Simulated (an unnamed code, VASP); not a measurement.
# Timings for CuZn: r²SCAN

The system is a crystal of composition CuZn. A relaxation of cell and atoms at the r²SCAN level (4 atoms, 12×12×10 k mesh) finished in 85 s in the unnamed code, on 1 thread of an AMD EPYC 9R45 (Zen 5).

Starting cell: 4 atoms, space group P6_3/mmc, edges of 3.962, 3.962 and 4.799 Å, angles of 90°, 90° and 120°, 16.31 Å³ per atom. Relaxation of cell and atoms, run with the unnamed code. Further output: fields on a grid. Settings: plane waves to 500 eV with PAW; a 12×12×10 k mesh; no spin polarisation. r²SCAN took 85 s on 1 thread of an AMD EPYC 9R45 (Zen 5). Result: relaxed volume 14.98 Å³/atom, no gap.

Starting cell: 4 atoms, space group P6_3/mmc, edges of 4.257, 4.257 and 4.786 Å, angles of 90°, 90° and 120°, 18.77 Å³ per atom. Relaxation of cell and atoms, computed with VASP 6.6.1. Settings: plane waves to 600 eV with PAW (Cu, Zn); a 12×12×10 k mesh; no spin polarisation; PBE with 1 MPI rank on an AMD EPYC 7R13 (Zen 3). Result: relaxed volume 18.83 Å³/atom, no gap.

The r²SCAN run was launched with `dft run input.yaml --threads 1 --pin off --max-ram 2560MiB --backend cpu --events-out ev --progress --plain --runs-dir out`.

Each time is the wall time of a single run on a shared host, where other jobs can slow it. The times of the unnamed code are those of a development build of December 2026. Results belong to these settings; their convergence is not shown here.
